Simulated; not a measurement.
# What HF and r²SCAN cost for C2H6ClY

C2H6ClY has 10 atoms, and is taken here as neutral and with spin multiplicity 1. A run at the r²SCAN-D4/def2-SVP level (107 basis functions) finished in 2.8 s, on 2 threads of an Arm Neoverse V2. Every run below took under ten seconds.

Neighbour distances include: Y–Cl 2.82 Å, Y–C 2.91 Å, C–Cl 1.69 Å, C–C 1.48 Å. Single points, run with an electronic-structure code. Each one ran with 2 threads of an Arm Neoverse V2.

| Method | Basis | Energy (hartree) | HOMO–LUMO gap (eV) | Wall time | Notes |
| --- | --- | --- | --- | --- | --- |
| r²SCAN-D4 | def2-SVP (107 functions) | −577.84644 | 1.02 | 2.8 s | no search from other starts; core potential |
| HF | STO-3G (52 functions) | −3830.12535 | – | 0.42 s |  |

No ratio is drawn from the two times, since the runs differ in settings.

The r²SCAN-D4/def2-SVP run was launched with `dft run input.yaml --threads 2 --pin off --max-ram 5220MiB --events-out events.jsonl --progress --plain --runs-dir runs`.

Times are wall-clock times, each measured once on a host shared with other jobs, which makes it rough. The times of the program are those of a development build of December 2026. Unless noted, its times include a search for a lower state from other starts. The results hold for the settings shown, and need not be converged.
